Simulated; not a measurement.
How long does r²SCAN take for Ga2H4O2Cl2?

Ga2H4O2Cl2 has 10 atoms, and is taken here as neutral and with spin multiplicity 1. A run at the r²SCAN-D4/def2-SVP level (148 basis functions) took 2.3 s, on 2 threads of a virtual AMD Turin (Zen 5). Every run below took under ten seconds.

Neighbour distances include: Ga–Ga 2.74 Å, Ga–Cl 2.08 to 2.11 Å, Ga–O 1.72 Å, Ga–H 1.56 Å. No bond of normal length joins Ga2H2OCl2 and H2O, which come within 2.40 Å. Single points, computed with an electronic-structure code. Each one ran with 2 threads of a virtual AMD Turin (Zen 5).

Method     Basis                     Energy (hartree)  HOMO–LUMO gap (eV)  Wall time  Notes
r²SCAN-D4  def2-SVP (148 functions)  −4922.07550       4.52                2.3 s      no search from other starts
HF         STO-3G (68 functions)     −4861.06910       –                   0.65 s

No ratio is drawn from the two times, since the runs differ in settings.

The r²SCAN-D4/def2-SVP run was launched with:
    dft run input.yaml --threads 2 --pin off --max-ram 6090MiB --events-out events.jsonl --progress --plain --runs-dir runs

Times are wall-clock times, each measured once on a host shared with other jobs, which makes it rough. The times of the program are those of a development build of December 2026. Unless noted, its times include a search for a lower state from other starts. Results belong to these settings; their convergence is not shown here.
